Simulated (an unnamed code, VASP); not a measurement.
# Timings for NiSi: PBE, HSE06 and more

The system is a crystal of composition NiSi. A run at the HSE06 level (2 atoms, 6×6×6 k mesh) took 37 min in VASP, with 4 MPI ranks on an Intel Xeon Platinum 8375C (Ice Lake).

Cell: 2 atoms, space group P4/mmm, edges of 2.638, 2.638 and 3.273 Å, angles of 90°, 11.38 Å³ per atom. Single points with forces, stress and populations, computed with VASP 6.6.1. Settings: plane waves to 520 eV with PAW (Ni, Si); spin-polarised.
- r²SCAN (16×16×12 mesh): 13 min with 1 MPI rank on a virtual AMD Turin; no gap, pressure −7.4 GPa
- HSE06 (6×6×6 mesh): 37 min with 4 MPI ranks on an Intel Xeon Platinum 8375C (Ice Lake); no gap, pressure −7.9 GPa

No cost ratio is given, since the runs differ in hardware and settings. The times of r²SCAN and HSE06 include a first step with PBE, which took 3.2 min and 7.3 s. A busy host probably lengthened the run of r²SCAN.

The cell is the same as above. Single points with forces and stress, computed with the unnamed code. Settings: a 16×16×12 k mesh.
- PBE (plane waves to 420 eV with PAW; spin-polarised; also populations): no gap, pressure 0.0 GPa
- r²SCAN (plane waves to 500 eV with PAW; no spin polarisation; also fields on a grid): no gap, pressure −7.4 GPa

Starting cell: 2 atoms, space group Pm-3m, edges of 2.782, 2.782 and 2.792 Å, angles of 90°, 10.80 Å³ per atom. Relaxation of cell and atoms, run with VASP 6.6.1. Settings: plane waves to 600 eV with PAW (Ni, Si); a 16×16×16 k mesh; no spin polarisation. r²SCAN took 17 min with 1 MPI rank on a virtual AMD Turin. Result: relaxed volume 10.96 Å³/atom, no gap.

The time of r²SCAN includes a first step with PBE, which took 81 s. A busy host probably lengthened the run of r²SCAN.

Each step of the HSE06 run was launched with `mpirun -np 4 vasp_std > vasp.out`.

Times are wall-clock times, each measured once on a shared host, where other jobs can slow it. The unnamed code was a development build of December 2026. Some runs may not have reached the lowest state. The results hold for the settings shown, and need not be converged.
